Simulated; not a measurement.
# What HF and r²SCAN cost for AlBSnSiH2

AlBSnSiH2 has 6 atoms, and is taken here as neutral and with spin multiplicity 1. A run at the r²SCAN-D4/def2-SVP level (86 basis functions) needed 2.0 s, on 1 thread of an Intel Xeon 6975P-C (Granite Rapids).

Neighbour distances include: Al–Sn 2.60 Å, B–Sn 2.15 Å, Al–Si 2.50 Å, B–Si 1.91 Å. Single points, computed with an electronic-structure code. Each one ran with 1 thread of an Intel Xeon 6975P-C (Granite Rapids).

| Method | Basis | Energy (hartree) | HOMO–LUMO gap (eV) | Wall time | Notes |
| --- | --- | --- | --- | --- | --- |
| r²SCAN-D4 | def2-SVP (86 functions) | −772.01832 | 1.76 | 2.0 s | no search from other starts; core potential |
| HF | STO-3G (52 functions) | −6513.24414 | – | 0.70 s |  |

No ratio is drawn from the two times, since the runs differ in settings.

The r²SCAN-D4/def2-SVP run was launched with `dft run input.yaml --threads 1 --pin off --max-ram 2610MiB --events-out events.jsonl --progress --plain --runs-dir runs`.

Each time is the wall time of a single run on a host shared with other jobs, which makes it rough. The program was a development build of December 2026, and later builds may differ in speed. Unless noted, its times include a search for a lower state from other starts. Results belong to these settings; their convergence is not shown here.
